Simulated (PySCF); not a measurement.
# C6H6BrNO: results and run times by method

C6H6BrNO (SMILES CC(=O)c1cc(Br)c[nH]1) has 15 atoms, and is taken here as neutral and with spin multiplicity 1. A run at the B3LYP/def2-SVP level (174 basis functions) took 14 s in PySCF, on 1 thread of an Arm Neoverse V2. Every run below took under a minute.

Neighbour distances include: C–Br 1.88 Å, C–O 1.22 Å, C–N 1.34 to 1.37 Å, C–C 1.38 to 1.51 Å. Single point, run with PySCF 2.14.0 (with in-house routines). Settings: def2-SVP (174 functions); density fitting; continuum solvent, chloroform. B3LYP took 14 s on 1 thread of an Arm Neoverse V2. Result: energy −2935.83885 hartree, HOMO–LUMO gap 4.99 eV, dipole 0.39 D.

Another geometry was used too. Neighbour distances include: C–Br 1.89 Å, C–O 1.21 Å, C–N 1.35 to 1.37 Å, C–C 1.38 to 1.51 Å. Single point, run with PySCF 2.14.0 (with in-house routines). Settings: def2-SVP (174 functions); density fitting; continuum solvent, acetone. OLYP took 12 s on 1 thread of an Arm Neoverse V2. Result: energy −2936.43144 hartree, HOMO–LUMO gap 3.52 eV, dipole 0.43 D.

Times are wall-clock times, each measured once on a shared host, where other jobs can slow it. Results belong to these settings; their convergence is not shown here.
